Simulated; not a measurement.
# C3H4B: results and run times by method

C3H4B (SMILES B#C[CH+]C) has 8 atoms, and is taken here with a charge of +1 and with spin multiplicity 1. A run at the CCSD(T)/def2-TZVPP level (180 basis functions) took 43 s, on 2 threads of an Arm Neoverse V1. Every run below took under a minute.

Neighbour distances: C–C 1.30 to 1.49 Å, B–C 1.50 Å, C–H 1.09 to 1.11 Å. Single points, run with an electronic-structure code. Settings: def2-TZVPP (180 functions). Each run used 2 threads of an Arm Neoverse V1.

| Method | Energy (hartree) | Correlation energy (hartree) | HOMO–LUMO gap (eV) | Wall time | Notes |
| --- | --- | --- | --- | --- | --- |
| PBE-D4 | −140.90518 | – | – | 2.0 s |  |
| r²SCAN-D4 | −141.00565 | – | – | 4.0 s |  |
| B3LYP-D4 | −141.11302 | – | – | 2.5 s |  |
| PBE0-D4 | −140.91036 | – | 2.59 | 2.4 s |  |
| ωB97M-V | −141.02622 | – | – | 7.0 s |  |
| CCSD(T) | −140.77500 | −0.60941 | – | 43 s | 4 frozen orbitals |

With matching settings and hardware, r²SCAN-D4 took about 2.0 times as long as PBE-D4, ωB97M-V about 3.5 times and CCSD(T) about 21 times. The T1 diagnostic reaches 0.060, so coupled cluster is less dependable here than usual.

The CCSD(T) run was launched with `dft run in.yaml --threads 2 --pin off --events-out ev --progress --plain --max-ram 4352MiB`.

Times are wall-clock times, each measured once on a shared host, where other jobs can slow it. The times of the program are those of a development build of December 2026. Unless noted, its times include a search for a lower state from other starts. The results hold for the settings shown, and need not be converged.
